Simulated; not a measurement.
# Timings for C6H18Ga2Te2: PBE, PBE0 and more

C6H18Ga2Te2 has 28 atoms, and is taken here with a charge of −1 and with spin multiplicity 2. A run at the PBE0-D4/def2-SVP level (290 basis functions) needed 37 s, on 4 threads of an Arm Neoverse V2. Every run below took under a minute.

Neighbour distances: Ga–Te 2.72 to 2.73 Å, C–Te 2.16 to 2.17 Å, Ga–C 1.98 Å, C–H 1.10 Å. Single points, run with an electronic-structure code. Settings: no search from other starts; core potential. Each run used 4 threads of an Arm Neoverse V2.

| Method | Basis | Energy (hartree) | Wall time | Notes |
| --- | --- | --- | --- | --- |
| PBE-D4 | def2-SVP (290 functions) | −4623.72640 | 17 s | unrestricted; started from an earlier run |
| PBE0-D4 | def2-SVP (290 functions) | −4623.89645 | 37 s | unrestricted |
| revPBE0-D3(BJ)-ATM | def2-mTZVP (312 functions) | −4625.17889 | 25 s | restricted open-shell |

No ratio to PBE-D4/def2-SVP is drawn for PBE0-D4/def2-SVP or revPBE0-D3(BJ)-ATM/def2-mTZVP, since the runs differ in settings. The highest filled level lies above zero in at least one run, where the extra charge is then held only by the finite basis.

The PBE0-D4/def2-SVP run was launched with `dft run in.yaml --threads 4 --pin off --events-out ev --progress --plain --max-ram 6963MiB`.

Each time is the wall time of a single run on a shared host, where other jobs can slow it. The program was a development build of December 2026, and later builds may differ in speed. Results belong to these settings; their convergence is not shown here.
